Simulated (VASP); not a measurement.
# How long does r²SCAN take for Hg2P?

The system is a crystal of composition Hg2P. A run at the r²SCAN level (6 atoms, 6×6×6 k mesh) finished in 12 min in VASP, with 1 MPI rank on an AMD EPYC (Zen 5).

Starting cell: 6 atoms, space group Fd-3m, edges of 8.395 Å, angles of 60°, 69.73 Å³ per atom. Relaxation of cell and atoms, run with VASP 6.6.1. Settings: plane waves to 500 eV with PAW (Hg, P); a 6×6×6 k mesh; no spin polarisation. PBE took 10 min with 1 MPI rank on an AMD EPYC (Zen 5). Result: relaxed volume 71.02 Å³/atom, no gap.

Another cell: 6 atoms, space group Fd-3m, edges of 7.200 Å, angles of 60°, 43.98 Å³ per atom. Single point with fields on a grid, run with VASP 6.6.1. Settings: plane waves to 550 eV with PAW (Hg, P); a 6×6×6 k mesh; no spin polarisation. r²SCAN took 12 min with 1 MPI rank on an AMD EPYC (Zen 5). Result: no gap, pressure 11.5 GPa.

The time of r²SCAN includes a first step with PBE, which took 2.7 min.

Each step of the r²SCAN run was launched with `mpirun -np 1 vasp_std > vasp.out`.

Each time is the wall time of a single run on a host shared with other jobs, which makes it rough. Results belong to these settings; their convergence is not shown here.
